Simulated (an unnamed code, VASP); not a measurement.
What PBE and r²SCAN cost for Ca3Si4

The system is a periodic cell of composition Ca3Si4. A run at the r²SCAN level (42 atoms, 4×4×2 k mesh) took 22 min in VASP, with 4 MPI ranks on an AMD EPYC 9R45 (Zen 5).

Starting cell: 42 atoms, space group P6_3/m, edges of 8.536, 8.536 and 14.905 Å, angles of 90°, 90° and 120°, 22.39 Å³ per atom. Relaxation of cell and atoms, run with the unnamed code. Settings: plane waves to 420 eV with PAW; a 6×6×2 k mesh; no spin polarisation; PBE. Result: relaxed volume 22.45 Å³/atom, gap 0.38 eV.

Another cell: 42 atoms, space group P6_3/m, edges of 8.529, 8.529 and 14.891 Å, angles of 90°, 90° and 120°, 22.34 Å³ per atom. Single point with forces and stress, run with VASP 6.6.1. Settings: plane waves to 520 eV with PAW (Ca_sv, Si); a 4×4×2 k mesh; no spin polarisation. r²SCAN took 22 min with 4 MPI ranks on an AMD EPYC 9R45 (Zen 5). Result: gap 0.51 eV, pressure 0.1 GPa, largest force 0.017 eV/Å.

The time of r²SCAN includes a first step with PBE, which took 5.2 min.

Each step of the r²SCAN run was launched with:
    mpirun -np 4 vasp_std > vasp.out

Times are wall-clock times, each measured once on a host shared with other jobs, which makes it rough. The unnamed code was a development build of December 2026. Gaps are read on the k mesh, which can miss the band edges. Results belong to these settings; their convergence is not shown here.
